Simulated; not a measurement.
# How long does PBE0 take for Si5F3?

Si5F3 has 8 atoms, and is taken here with a charge of +1 and with spin multiplicity 3, which need not be its ground state. A run at the PBE0-D4/def2-TZVP level (278 basis functions) finished in 81 s, on 4 threads of an Arm Neoverse V2. Every run below took under five minutes.

Neighbour distances: Si–Si 2.35 to 2.45 Å, Si–F 1.63 Å. Single points, computed with an electronic-structure code. Settings: def2-TZVP (278 functions); unrestricted; no search from other starts. Each run used 4 threads of an Arm Neoverse V2.
- PBE-D4 (started from an earlier run): 20 s; energy −1745.99878 hartree
- r²SCAN-D4 (started from an earlier run): 46 s; energy −1746.72906 hartree
- PBE0-D4: 81 s; energy −1746.09967 hartree

No ratio to PBE-D4 is drawn for r²SCAN-D4 or PBE0-D4, because of different settings or a start from an earlier run.

The PBE0-D4 run was launched with `dft run in.yaml --threads 4 --pin off --events-out ev --progress --plain --max-ram 4787MiB`.

Each time is the wall time of a single run on a host shared with other jobs, which makes it rough. The program was a development build of December 2026, and later builds may differ in speed. The results hold for the settings shown, and need not be converged.
